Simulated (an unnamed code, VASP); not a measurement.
EuCr5 at 2 levels of theory: results, times and hardware

The system is a crystal of composition EuCr5. A run at the r²SCAN level (6 atoms, 4×4×4 k mesh) needed 3.8 min in the unnamed code, on 1 thread of an Arm Neoverse V2.

Cell: 6 atoms, space group P6/mmm, edges of 5.089, 5.089 and 4.240 Å, angles of 90°, 90° and 120°, 15.85 Å³ per atom. Single point with forces, stress, populations and fields on a grid, computed with VASP 6.6.1. Settings: plane waves to 600 eV with PAW (Cr_pv, Eu); a 4×4×4 k mesh; spin-polarised; LDA. Result: no gap, pressure −18.6 GPa, net moment 6.53 μB.

The cell is the same as above. Single point with forces, stress and fields on a grid, computed with the unnamed code. Settings: plane waves to 500 eV with PAW; a 4×4×4 k mesh; spin-polarised. r²SCAN took 3.8 min on 1 thread of an Arm Neoverse V2. Result: no gap, pressure 14.6 GPa, largest force 0.751 eV/Å, net moment 4.30 μB.

The forces show that the atoms are well away from equilibrium.

The r²SCAN run was launched with:
    dft run input.yaml --threads 1 --pin off --max-ram 2560MiB --backend cpu --events-out ev --progress --plain --runs-dir out

Times are wall-clock times, each measured once on a shared host, where other jobs can slow it. The times of the unnamed code are those of a development build of December 2026. With spin, its times can include a search for a lower state. The results hold for the settings shown, and need not be converged.
